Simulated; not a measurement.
# C5H7F3: results and run times by method

C5H7F3 (SMILES C=C(CC)C(F)(F)F) has 15 atoms, and is taken here as neutral and with spin multiplicity 1. A run at the CCSD(T)/def2-SVP level (147 basis functions) took 49 s, on 4 threads of an Arm Neoverse V1. Every run below took under a minute.

Neighbour distances: C–F 1.34 to 1.35 Å, C–C 1.34 to 1.52 Å, C–H 1.09 to 1.11 Å. Single points, computed with an electronic-structure code. Each run used 4 threads of an Arm Neoverse V1.
- MP2 (def2-TZVPP, 346 functions; 8 frozen orbitals): 10 s; energy −493.50530 hartree, correlation energy −1.57150 hartree
- CCSD(T) (def2-SVP, 147 functions; 8 frozen orbitals): 49 s; energy −492.67127 hartree, correlation energy −1.32325 hartree

No cost ratio is given, since the runs differ in settings.

Another geometry was used too. Neighbour distances: C–F 1.34 to 1.35 Å, C–C 1.32 to 1.52 Å, C–H 1.07 to 1.09 Å. Single point, run with an electronic-structure code. Settings: def2-SVP (147 functions); no search from other starts. r²SCAN-D4 took 2.0 s on 4 threads of an Arm Neoverse V1. Result: energy −493.65537 hartree.

The CCSD(T)/def2-SVP run was launched with `dft run input.yaml --threads 4 --pin off --max-ram 7830MiB --events-out events.jsonl --progress --plain --runs-dir runs`.

Times are wall-clock times, each measured once on a host shared with other jobs, which makes it rough. The program was a development build of December 2026, and later builds may differ in speed. Unless noted, its times include a search for a lower state from other starts. Results belong to these settings; their convergence is not shown here.
